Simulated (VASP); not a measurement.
# What PBE and r²SCAN cost for NaVF3

The system is a crystal of composition NaVF3. A run at the r²SCAN+U level (5 atoms, 6×6×6 k mesh) took 5.6 min in VASP, with 1 MPI rank on an AMD EPYC 9R14 (Zen 4). Every run below took under ten minutes.

Cell: 5 atoms, space group Pm-3m, edges of 4.168 Å, angles of 90°, 14.48 Å³ per atom. Single points with populations, run with VASP 6.6.1. Settings: spin-polarised.
- PBE (plane waves to 600 eV with PAW (F, Na_pv, V_sv); 4×4×4 mesh): 57 s with 1 MPI rank on an Intel Xeon Platinum 8375C (Ice Lake); no gap, pressure −2.3 GPa, net moment 3.00 μB
- r²SCAN+U (plane waves to 660 eV with PAW (F, Na_pv, V_sv); 6×6×6 mesh; U = 8 eV on V): 5.6 min with 1 MPI rank on an AMD EPYC 9R14 (Zen 4); gap 3.37 eV, pressure 0.5 GPa, net moment 3.00 μB

No ratio is drawn from the two times, since the runs differ in hardware and settings. The time of r²SCAN+U includes a first step with PBE, which took 90 s.

Each step of the r²SCAN+U run was launched with `mpirun -np 1 vasp_std > vasp.out`.

Each time is the wall time of a single run on a shared host, where other jobs can slow it. Gaps are read on the k mesh, which can miss the band edges. The results hold for the settings shown, and need not be converged.
